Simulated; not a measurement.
# What PBE and CCSD(T) cost for K2Bi

K2Bi has 3 atoms, and is taken here as neutral and with spin multiplicity 2. A run at the CCSD(T)/def2-TZVPPD level (128 basis functions) finished in 23 s, on 4 threads of an Arm Neoverse V1, building on an earlier run.

Neighbour distances: K–Bi 3.30 Å, K–K 4.66 Å. Single points, run with an electronic-structure code. Settings: unrestricted; core potential. Each run used 4 threads of an Arm Neoverse V1.

| Method | Basis | Energy (hartree) | Correlation energy (hartree) | Wall time | Notes |
| --- | --- | --- | --- | --- | --- |
| PBE-D4 | def2-TZVPD (128 functions) | −1414.10841 | – | 3.8 s | no search from other starts; started from an earlier run |
| r²SCAN-D4 | def2-TZVPD (128 functions) | −1414.53936 | – | 11 s | no search from other starts; started from an earlier run |
| PBE0-D4 | def2-TZVPD (128 functions) | −1414.17698 | – | 7.5 s |  |
| CCSD(T) | def2-TZVPPD (128 functions) | −1412.66670 | −0.74781 | 23 s | 14 frozen orbitals; no search from other starts; started from an earlier run |

No ratio to PBE-D4/def2-TZVPD is drawn for r²SCAN-D4/def2-TZVPD, PBE0-D4/def2-TZVPD or CCSD(T)/def2-TZVPPD, because of different settings or a start from an earlier run. ⟨S²⟩ of the unrestricted determinant reaches 1.56, against 0.75 for a pure spin state. The T1 diagnostic reaches 0.057, so coupled cluster is less dependable here than usual.

The CCSD(T)/def2-TZVPPD run was launched with `dft run in.yaml --threads 4 --pin off --events-out ev --progress --plain --max-ram 3916MiB`.

Each time is the wall time of a single run on a host shared with other jobs, which makes it rough. The times of the program are those of a development build of December 2026. Unless noted, its times include a search for a lower state from other starts. Results belong to these settings; their convergence is not shown here.
